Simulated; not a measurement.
# C4H6BrClSi at 3 levels of theory: results, times and hardware

C4H6BrClSi (SMILES ClC1C=CC[SiH]1Br) has 13 atoms, and is taken here as neutral and with spin multiplicity 1. A run at the CCSD(T)/def2-SVP level (154 basis functions) finished in 36 s, on 4 threads of an Arm Neoverse V2. Every run below took under a minute.

Neighbour distances include: Si–Br 2.25 Å, C–Cl 1.85 Å, Si–C 1.89 to 1.91 Å, C–C 1.34 to 1.51 Å. Single points, run with an electronic-structure code. Each run used 4 threads of an Arm Neoverse V2.
- MP2 (def2-TZVPP, 340 functions; 23 frozen orbitals): 11 s; energy −3477.16647 hartree, correlation energy −1.23146 hartree
- CCSD(T) (def2-SVP, 154 functions; 23 frozen orbitals): 36 s; energy −3476.27080 hartree, correlation energy −1.08465 hartree

No ratio is drawn from the two times, since the runs differ in settings.

Another geometry was used too. Neighbour distances include: Si–Br 2.22 Å, C–Cl 1.81 Å, Si–C 1.90 to 1.91 Å, C–C 1.32 to 1.50 Å. Single point, run with an electronic-structure code. Settings: def2-SVP (154 functions); no search from other starts. r²SCAN-D4 took 2.5 s on 4 threads of an Arm Neoverse V2. Result: energy −3479.10726 hartree.

The CCSD(T)/def2-SVP run was launched with `dft run input.yaml --threads 4 --pin off --max-ram 7830MiB --events-out events.jsonl --progress --plain --runs-dir runs`.

Times are wall-clock times, each measured once on a shared host, where other jobs can slow it. The program was a development build of December 2026, and later builds may differ in speed. Unless noted, its times include a search for a lower state from other starts. The results hold for the settings shown, and need not be converged.
